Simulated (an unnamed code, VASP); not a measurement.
# The cost of calculations on InGa3N4

The system is a crystal of composition InGa3N4. A run at the HSE06 level (8 atoms, 4×4×4 k mesh) took 1.9 min in the unnamed code, on 4 threads of an Arm Neoverse V2.

Cell: 8 atoms, space group Amm2, edges of 3.263, 5.678 and 5.678 Å, angles of 70.4°, 90° and 90°, 12.39 Å³ per atom. Single points with forces, stress and bands on a path, run with the unnamed code. Settings: no spin polarisation. Each one ran with 4 threads of an Arm Neoverse V2.
- PBE (plane waves to 420 eV with PAW; 8×6×6 mesh): 13 s; gap 0.82 eV, pressure 5.5 GPa, largest force 0.098 eV/Å
- r²SCAN (plane waves to 500 eV with PAW; 8×6×6 mesh): 17 s; gap 1.17 eV, pressure 0.0 GPa, largest force 0.004 eV/Å
- HSE06 (plane waves to 420 eV with PAW; 4×4×4 mesh): 1.9 min; gap 1.97 eV, pressure −0.5 GPa, largest force 0.161 eV/Å
- PBE0 (plane waves to 420 eV with PAW; 4×4×4 mesh): 1.9 min; gap 2.65 eV, pressure −0.7 GPa, largest force 0.162 eV/Å

No ratio to PBE is drawn for r²SCAN, HSE06 or PBE0, since the runs differ in settings.

Starting cell: 8 atoms, space group Amm2, edges of 3.300, 5.739 and 5.739 Å, angles of 70.4°, 90° and 90°, 12.80 Å³ per atom. Relaxation of cell and atoms, run with VASP 6.6.1. Settings: plane waves to 660 eV with PAW (Ga_d, In_d, N); an 8×4×4 k mesh; no spin polarisation. r²SCAN result: relaxed volume 12.45 Å³/atom, gap 1.15 eV.

The HSE06 run was launched with `dft run input.yaml --threads 4 --pin off --max-ram 6451MiB --backend cpu --events-out ev --progress --plain --runs-dir out`.

Times are wall-clock times, each measured once on a host shared with other jobs, which makes it rough. The unnamed code was a development build of December 2026, and later builds may differ in speed. Gaps are read on the k mesh, which can miss the band edges. The results hold for the settings shown, and need not be converged.
